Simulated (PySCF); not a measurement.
# C7H11P at 2 levels of theory: results, times and hardware

C7H11P (SMILES C#CCP(C=C)CC) has 19 atoms, and is taken here as neutral and with spin multiplicity 1. An NMR calculation at the PBE0/6-31++G** level (214 basis functions) needed 49 s in PySCF, on 1 thread of an Intel Xeon Platinum 8259CL (Cascade Lake). Every run below took under five minutes.

Neighbour distances: C–P 1.83 to 1.88 Å, C–C 1.20 to 1.52 Å, C–H 1.05 to 1.10 Å. NMR calculations, computed with PySCF 2.14.0 (with in-house routines). Settings: 6-31++G** (214 functions); density fitting. Each one ran with 1 thread of an Intel Xeon Platinum 8259CL (Cascade Lake).

| Method | Mean C shielding (ppm) | Mean H shielding (ppm) | HOMO–LUMO gap (eV) | Wall time | Notes |
| --- | --- | --- | --- | --- | --- |
| BP86 | 126.9 | 28.69 | 4.51 | 68 s | continuum solvent, methanol; also field gradients and a triplet excitation |
| PBE0 | 129.8 | 28.91 | 6.39 | 49 s |  |

No ratio is drawn from the two times, since the runs differ in settings.

Each time is the wall time of a single run on a shared host, where other jobs can slow it. Results belong to these settings; their convergence is not shown here.
